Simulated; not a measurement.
# How long does PBE0 take for B12?

B12 has 12 atoms, and is taken here as neutral and with spin multiplicity 3, which need not be its ground state. A run at the PBE0-D4/def2-TZVP level (372 basis functions) finished in 1.7 min, on 4 threads of an Intel Xeon at 2.8 GHz.

Neighbour distances: B–B 1.62 to 1.68 Å. Single points, computed with an electronic-structure code. Settings: def2-TZVP (372 functions); unrestricted; no search from other starts. Each run used 4 threads of an Intel Xeon at 2.8 GHz.

| Method | Energy (hartree) | Wall time | Notes |
| --- | --- | --- | --- |
| PBE-D4 | −297.52371 | 12 s | started from an earlier run |
| PBE0-D4 | −297.54829 | 1.7 min |  |
| r²SCAN0-D4 | −297.73439 | 3.4 min | started from an earlier run |

No ratio to PBE-D4 is drawn for PBE0-D4 or r²SCAN0-D4, because of different settings or a start from an earlier run.

The PBE0-D4 run was launched with `dft run in.yaml --threads 4 --pin off --events-out ev --progress --plain --max-ram 6963MiB`.

Times are wall-clock times, each measured once on a shared host, where other jobs can slow it. The times of the program are those of a development build of December 2026. The results hold for the settings shown, and need not be converged.
